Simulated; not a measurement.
# Timings for RuAl3N: PBE and r²SCAN

The system is a crystal of composition RuAl3N. A run at the r²SCAN level (10 atoms, 12×12×4 k mesh) took 59 s, on 1 thread of an AMD EPYC 7R43 (Zen 3). Every run below took under ten minutes.

Cell: 10 atoms, space group Cmcm, edges of 5.227, 5.227 and 8.417 Å, angles of 90°, 90° and 147.2°, 12.47 Å³ per atom. Single points with forces and stress, run with an electronic-structure code. Settings: a 12×12×4 k mesh; no spin polarisation. Hardware for each run: 1 thread of an AMD EPYC 7R43 (Zen 3).

| Method | Basis | Gap (eV) | Pressure (GPa) | Largest force (eV/Å) | Wall time | Notes |
| --- | --- | --- | --- | --- | --- | --- |
| PBE | PAW, 420 eV | none | 0.0 | 0.003 | 5.0 min | also bands on a path, DOS, Bader charges, populations and fields on a grid |
| r²SCAN | PAW, 500 eV | none | −4.3 | 0.103 | 59 s |  |

No ratio is drawn from the two times, since the runs differ in settings.

The r²SCAN run was launched with `dft run input.yaml --threads 1 --pin off --max-ram 2560MiB --backend cpu --events-out ev --progress --plain --runs-dir out`.

Times are wall-clock times, each measured once on a host shared with other jobs, which makes it rough. The program was a development build of December 2026, and later builds may differ in speed. Results belong to these settings; their convergence is not shown here.
